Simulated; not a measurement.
# C2H6GaI at 11 levels of theory: results, times and hardware

C2H6GaI (SMILES [CH3][Ga]([CH3])[I]) has 10 atoms, and is taken here as neutral and with spin multiplicity 1. A run at the CCSD(T)/def2-TZVPP level (244 basis functions) finished in 5.1 min, on 4 threads of an Arm Neoverse V1.

Neighbour distances: Ga–I 2.52 Å, Ga–C 1.96 Å, C–H 1.09 Å. Single points, computed with an electronic-structure code. Settings: core potential. Each one ran with 4 threads of an Arm Neoverse V1.

| Method | Basis | Energy (hartree) | Correlation energy (hartree) | HOMO–LUMO gap (eV) | Dipole (D) | Wall time | Notes |
| --- | --- | --- | --- | --- | --- | --- | --- |
| BLYP-D4 | def2-TZVPP (244 functions) | −2302.46161 | – | 3.99 | – | 2.3 s |  |
| revPBE-D4 | def2-TZVPP (244 functions) | −2302.37925 | – | 4.17 | – | 2.4 s |  |
| B97M-V | def2-TZVPP (244 functions) | −2302.10041 | – | 4.50 | – | 11 s |  |
| r²SCAN-D4 | def2-TZVPP (244 functions) | −2302.54241 | – | 4.61 | 2.77 | 6.0 s | also forces |
| HSE06-D4 | def2-TZVPP (244 functions) | −2302.14459 | – | 5.23 | – | 4.0 s |  |
| LC-ωPBE | def2-TZVPP (244 functions) | −2302.22403 | – | 10.60 | – | 3.1 s |  |
| PBE0-D4 | def2-TZVPP (244 functions) | −2302.15226 | – | 5.99 | – | 3.8 s |  |
| PBE-QIDH | def2-TZVPP (244 functions) | −2301.64811 | – | – | – | 7.5 s | 15 frozen orbitals |
| MP2 | def2-QZVPP (465 functions) | −2300.80905 | −1.52369 | – | – | 27 s | 15 frozen orbitals |
| RPA@PBE | def2-TZVPP (244 functions) | −2300.75562 | −1.57188 | – | – | 7.5 s | 15 frozen orbitals |
| CCSD(T) | def2-TZVPP (244 functions) | −2300.35120 | −1.11064 | – | – | 5.1 min | 15 frozen orbitals |

With matching settings and hardware, PBE-QIDH/def2-TZVPP took about 3.3 times as long as BLYP-D4/def2-TZVPP, RPA@PBE/def2-TZVPP about 3.3 times and CCSD(T)/def2-TZVPP about 130 times. No ratio to BLYP-D4/def2-TZVPP is drawn for r²SCAN-D4/def2-TZVPP or MP2/def2-QZVPP, since the runs differ in settings.

The CCSD(T)/def2-TZVPP run was launched with `dft run in.yaml --threads 4 --pin off --events-out ev --progress --plain --max-ram 10444MiB`.

Each time is the wall time of a single run on a host shared with other jobs, which makes it rough. The program was a development build of December 2026, and later builds may differ in speed. Unless noted, its times include a search for a lower state from other starts. Results belong to these settings; their convergence is not shown here.
